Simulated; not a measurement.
CH3Cl3Hf at 2 levels of theory: results, times and hardware

CH3Cl3Hf has 8 atoms, and is taken here with a charge of +1 and with spin multiplicity 2. A run at the PBE0/def2-TZVPD level (245 basis functions) finished in 54 s, on 2 threads of an Arm Neoverse V2. Every run below took under a minute.

Neighbour distances: Hf–Cl 2.34 Å, Hf–C 2.17 Å, C–H 1.10 Å. Single point, computed with an electronic-structure code. Settings: def2-TZVPD (245 functions); unrestricted; core potential. PBE0 took 54 s on 2 threads of an Arm Neoverse V2. Result: energy −1467.93716 hartree.

Another geometry was used too. Neighbour distances: Hf–Cl 2.33 Å, Hf–C 2.18 Å, C–H 1.10 Å. Single point, computed with an electronic-structure code. Settings: def2-TZVP (200 functions); restricted open-shell; core potential. B3LYP5 took 33 s on 4 threads of an AMD EPYC 7B13 (Zen 3). Result: energy −1468.24694 hartree.

The PBE0/def2-TZVPD run was launched with:
    dft run input.yaml --threads 2 --pin off --max-ram 5220MiB --events-out events.jsonl --progress --plain --runs-dir runs

Each time is the wall time of a single run on a host shared with other jobs, which makes it rough. The program was a development build of December 2026, and later builds may differ in speed. Unless noted, its times include a search for a lower state from other starts. The results hold for the settings shown, and need not be converged.
